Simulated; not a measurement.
# The cost of calculations on Ba2HgPb

The system is a crystal of composition Ba2HgPb. A relaxation of cell and atoms at the r²SCAN level (4 atoms, 8×8×8 k mesh) finished in 54 s, on 1 thread of an Intel Xeon Platinum 8259CL (Cascade Lake). Every run below took under a minute.

Starting cell: 4 atoms, space group Fm-3m, edges of 6.025 Å, angles of 60°, 38.66 Å³ per atom. Relaxations of cell and atoms, run with an electronic-structure code. Settings: an 8×8×8 k mesh; no spin polarisation.

| Method | Basis | Relaxed volume (Å³/atom) | Gap (eV) | Wall time | Hardware |
| --- | --- | --- | --- | --- | --- |
| PBE | PAW, 420 eV | 38.85 | 0.08 | 31 s | 1 thread, Arm Neoverse V1 |
| r²SCAN | PAW, 500 eV | 38.33 | 0.22 | 54 s | 1 thread, Intel Xeon Platinum 8259CL (Cascade Lake) |

No ratio is drawn from the two times, since the runs differ in hardware and settings.

The r²SCAN run was launched with `dft run input.yaml --threads 1 --pin off --max-ram 2560MiB --backend cpu --events-out ev --progress --plain --runs-dir out`.

Each time is the wall time of a single run on a host shared with other jobs, which makes it rough. The program was a development build of December 2026, and later builds may differ in speed. Gaps are read on the k mesh, which can miss the band edges. Results belong to these settings; their convergence is not shown here.
